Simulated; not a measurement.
# Timings for Pt3Au: PBE, PBE0 and more

Pt3Au has 4 atoms, and is taken here with a charge of −1 and with spin multiplicity 3, which need not be its ground state. A run at the PBE0-D4/def2-TZVPD level (172 basis functions) needed 33 s, on 4 threads of an Arm Neoverse V1.

Neighbour distances: Pt–Au 2.75 Å, Pt–Pt 2.60 Å. Single points, computed with an electronic-structure code. Settings: def2-TZVPD (172 functions); unrestricted; no search from other starts; core potential. Each one ran with 4 threads of an Arm Neoverse V1.
- PBE-D4 (started from an earlier run): 18 s; energy −494.06887 hartree
- r²SCAN-D4 (started from an earlier run): 25 s; energy −494.08296 hartree
- PBE0-D4: 33 s; energy −493.82232 hartree

No ratio to PBE-D4 is drawn for r²SCAN-D4 or PBE0-D4, because of different settings or a start from an earlier run. The highest filled level lies above zero in at least one run, where the extra charge is then held only by the finite basis. ⟨S²⟩ of the unrestricted determinant reaches 3.11, against 2.00 for a pure spin state.

The PBE0-D4 run was launched with `dft run in.yaml --threads 4 --pin off --events-out ev --progress --plain --max-ram 3916MiB`.

Times are wall-clock times, each measured once on a host shared with other jobs, which makes it rough. The program was a development build of December 2026, and later builds may differ in speed. The results hold for the settings shown, and need not be converged.
